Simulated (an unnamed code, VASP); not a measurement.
# RbNbO3: results and run times by method

The system is a crystal of composition RbNbO3. A run at the PBE0 level (5 atoms, 4×4×4 k mesh) took 25 min in VASP, with 4 MPI ranks on an Intel Xeon Platinum 8488C (Sapphire Rapids).

Starting cell: 5 atoms, space group Amm2, edges of 4.038, 4.180 and 4.180 Å, angles of 89.6°, 90° and 90°, 14.11 Å³ per atom. Relaxation of cell and atoms, computed with VASP 6.6.1. Settings: plane waves to 660 eV with PAW (Nb_sv, O, Rb_sv); a 5×4×4 k mesh; no spin polarisation. r²SCAN+U (U = 4 eV on Nb) took 25 min with 1 MPI rank on an Intel Xeon Platinum 8488C (Sapphire Rapids). Result: relaxed volume 13.46 Å³/atom, gap 2.52 eV.

The time of r²SCAN+U includes a first relaxation with PBE, which took 4.6 min.

Another cell: 5 atoms, space group Amm2, edges of 3.982, 4.161 and 4.161 Å, angles of 89.6°, 90° and 90°, 13.79 Å³ per atom. Single point with forces and stress, run with VASP 6.6.1. Settings: plane waves to 520 eV with PAW (Nb_sv, O, Rb_sv); a 4×4×4 k mesh; no spin polarisation. PBE0 took 25 min with 4 MPI ranks on an Intel Xeon Platinum 8488C (Sapphire Rapids). Result: gap 4.51 eV, pressure −2.3 GPa, largest force 0.441 eV/Å.

The time of PBE0 includes a first step with PBE, which took 17 s.

Starting cell: 5 atoms, space group Amm2, edges of 3.992, 4.132 and 4.132 Å, angles of 89.6°, 90° and 90°, 13.63 Å³ per atom. Relaxation of the atoms, run with the unnamed code. Settings: plane waves to 420 eV with PAW; a 6×6×6 k mesh; no spin polarisation; PBE. Result: gap 2.28 eV.

Each step of the PBE0 run was launched with `mpirun -np 4 vasp_std > vasp.out`.

Each time is the wall time of a single run on a host shared with other jobs, which makes it rough. The unnamed code was a development build of December 2026. Gaps are read on the k mesh, which can miss the band edges. The results hold for the settings shown, and need not be converged.
